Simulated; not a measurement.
# C3H3KO at 2 levels of theory: results, times and hardware

C3H3KO has 8 atoms, and is taken here as neutral and with spin multiplicity 1. A run at the r²SCAN-D4/def2-SVP level (95 basis functions) took 3.3 s, on 2 threads of an Intel Xeon at 2.5 GHz (Skylake/Cascade Lake). Every run below took under ten seconds.

Neighbour distances include: K–O 2.26 Å, K–C 2.48 to 3.16 Å, C–O 1.19 Å, C–C 1.25 to 1.70 Å. No bond of normal length joins C3HKO, H and H, which come within 0.79 Å. Single points, run with an electronic-structure code. Each run used 2 threads of an Intel Xeon at 2.5 GHz (Skylake/Cascade Lake).

| Method | Basis | Energy (hartree) | HOMO–LUMO gap (eV) | Wall time | Notes |
| --- | --- | --- | --- | --- | --- |
| r²SCAN-D4 | def2-SVP (95 functions) | −790.72404 | 2.36 | 3.3 s | no search from other starts |
| HF | STO-3G (36 functions) | −780.62903 | – | 0.47 s |  |

No cost ratio is given, since the runs differ in settings.

The r²SCAN-D4/def2-SVP run was launched with `dft run input.yaml --threads 2 --pin off --max-ram 4350MiB --events-out events.jsonl --progress --plain --runs-dir runs`.

Times are wall-clock times, each measured once on a host shared with other jobs, which makes it rough. The times of the program are those of a development build of December 2026. Unless noted, its times include a search for a lower state from other starts. Results belong to these settings; their convergence is not shown here.
